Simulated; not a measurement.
# Timings for InAlSiNH4: r²SCAN, CCSD(T) and more

InAlSiNH4 has 8 atoms, and is taken here with a charge of +1 and with spin multiplicity 1. A run at the CCSD(T)/def2-SVP level (96 basis functions) needed 6.0 s, on 1 thread of an Intel Xeon 6975P-C (Granite Rapids). Every run below took under ten seconds.

Neighbour distances include: In–N 2.42 Å, Si–N 1.63 Å, Al–N 1.84 Å, Si–H 1.48 Å. Single points, run with an electronic-structure code. Settings: core potential. Each run used 1 thread of an Intel Xeon 6975P-C (Granite Rapids).
- PBE0 (def2-TZVPD, 215 functions; also forces): 9.6 s; energy −778.75633 hartree, HOMO–LUMO gap 4.92 eV
- MP2 (def2-TZVPP, 221 functions; 15 frozen orbitals): 6.9 s; energy −777.38036 hartree, correlation energy −0.65644 hartree
- CCSD(T) (def2-SVP, 96 functions; 15 frozen orbitals): 6.0 s; energy −776.90087 hartree, correlation energy −0.43647 hartree

No ratio to PBE0/def2-TZVPD is drawn for MP2/def2-TZVPP or CCSD(T)/def2-SVP, since the runs differ in settings.

Another geometry was used too. Neighbour distances include: In–N 2.63 Å, Si–N 1.65 Å, Al–N 1.82 Å, Si–H 1.46 to 1.47 Å. Single point, computed with an electronic-structure code. Settings: def2-SVP (96 functions); no search from other starts; core potential. r²SCAN-D4 took 2.0 s on 1 thread of an Intel Xeon 6975P-C (Granite Rapids). Result: energy −778.78217 hartree, HOMO–LUMO gap 3.65 eV.

The CCSD(T)/def2-SVP run was launched with `dft run input.yaml --threads 1 --pin off --max-ram 2610MiB --events-out events.jsonl --progress --plain --runs-dir runs`.

Each time is the wall time of a single run on a host shared with other jobs, which makes it rough. The times of the program are those of a development build of December 2026. Unless noted, its times include a search for a lower state from other starts. Results belong to these settings; their convergence is not shown here.
